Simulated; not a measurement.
# Timings for Ag4Sb: PBE, CCSD(T) and more

Ag4Sb has 5 atoms, and is taken here with a charge of +1 and with spin multiplicity 1. A run at the CCSD(T)/def2-SVP level (150 basis functions) needed 4.5 min, on 4 threads of an Arm Neoverse V1, building on an earlier run.

Neighbour distances: Ag–Sb 2.73 to 2.74 Å, Ag–Ag 2.97 Å. Single points, computed with an electronic-structure code. Settings: no search from other starts; core potential; started from an earlier run. Each one ran with 4 threads of an Arm Neoverse V1.

| Method | Basis | Energy (hartree) | Correlation energy (hartree) | HOMO–LUMO gap (eV) | Wall time | Notes |
| --- | --- | --- | --- | --- | --- | --- |
| BLYP-D4 | def2-TZVP (210 functions) | −828.00282 | – | 2.50 | 4.9 s |  |
| PBE-D4 | def2-TZVP (210 functions) | −828.22164 | – | 2.59 | 5.5 s | also forces |
| r²SCAN-D4 | def2-TZVP (210 functions) | −828.44968 | – | 2.86 | 11 s |  |
| B3LYP-D4 | def2-TZVP (210 functions) | −828.45853 | – | 3.67 | 8.0 s |  |
| HSE06-D4 | def2-TZVP (210 functions) | −828.14429 | – | 3.34 | 8.0 s |  |
| PBE0-D4 | def2-TZVP (210 functions) | −828.14850 | – | 4.06 | 8.0 s |  |
| MP2 | def2-TZVP (210 functions) | −825.93643 | −2.27841 | – | 7.5 s | 4 frozen orbitals |
| CCSD(T) | def2-SVP (150 functions) | −825.00011 | −1.48282 | – | 4.5 min | 4 frozen orbitals |

No ratio to PBE-D4/def2-TZVP is drawn for the higher levels, since the runs differ in settings.

The CCSD(T)/def2-SVP run was launched with `dft run in.yaml --threads 4 --pin off --events-out ev --progress --plain --max-ram 4787MiB`.

Times are wall-clock times, each measured once on a shared host, where other jobs can slow it. The program was a development build of December 2026, and later builds may differ in speed. The results hold for the settings shown, and need not be converged.
